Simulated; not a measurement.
# Ti5Al11: results and run times by method

The system is a crystal of composition Ti5Al11. A relaxation of cell and atoms at the r²SCAN level (16 atoms, 10×10×4 k mesh) needed 1.8 min, on 4 threads of an Intel Xeon 6975P-C (Granite Rapids).

Starting cell: 16 atoms, space group P4mm, edges of 3.907, 3.907 and 16.410 Å, angles of 90°, 15.65 Å³ per atom. Relaxations of cell and atoms, run with an electronic-structure code. Settings: a 10×10×4 k mesh; no spin polarisation.

| Method | Basis | Relaxed volume (Å³/atom) | Gap (eV) | Wall time | Hardware | Notes |
| --- | --- | --- | --- | --- | --- | --- |
| PBE | PAW, 420 eV | 15.93 | none | 3.9 min | 1 thread, Intel Xeon 6975P-C (Granite Rapids) |  |
| PBEsol | PAW, 420 eV | 15.54 | none | 1.8 min | 4 threads, virtual AMD Turin (Zen 5) | also fields on a grid |
| r²SCAN | PAW, 500 eV | 15.67 | none | 1.8 min | 4 threads, Intel Xeon 6975P-C (Granite Rapids) | also fields on a grid |

No ratio to PBE is drawn for r²SCAN, since the runs differ in hardware and settings.

The r²SCAN run was launched with `dft run input.yaml --threads 4 --pin off --max-ram 10240MiB --backend cpu --events-out ev --progress --plain --runs-dir out`.

Each time is the wall time of a single run on a shared host, where other jobs can slow it. The program was a development build of December 2026, and later builds may differ in speed. The results hold for the settings shown, and need not be converged.
